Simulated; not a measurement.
# WS3 at 2 levels of theory: results, times and hardware

The system is a crystal of composition WS3. A run at the r²SCAN level (8 atoms, 10×4×4 k mesh) finished in 64 s, on 1 thread of an Arm Neoverse V1. Every run below took under five minutes.

Cell: 8 atoms, space group Pmmn, edges of 3.035, 7.799 and 10.483 Å, angles of 90°, 31.02 Å³ per atom. Single points with forces and stress, run with an electronic-structure code. Settings: no spin polarisation. Each run used 1 thread of an Arm Neoverse V1.

| Method | Basis | k mesh | Gap (eV) | Pressure (GPa) | Largest force (eV/Å) | Wall time |
| --- | --- | --- | --- | --- | --- | --- |
| PBE | PAW, 420 eV | 4×2×2 | 1.11 | −0.1 | 0.116 | 6.8 s |
| r²SCAN | PAW, 500 eV | 10×4×4 | 1.03 | −1.3 | 0.368 | 64 s |

No cost ratio is given, since the runs differ in settings.

The r²SCAN run was launched with `dft run input.yaml --threads 1 --pin off --max-ram 2560MiB --backend cpu --events-out ev --progress --plain --runs-dir out`.

Each time is the wall time of a single run on a host shared with other jobs, which makes it rough. The times of the program are those of a development build of December 2026. Gaps are read on the k mesh, which can miss the band edges. Results belong to these settings; their convergence is not shown here.
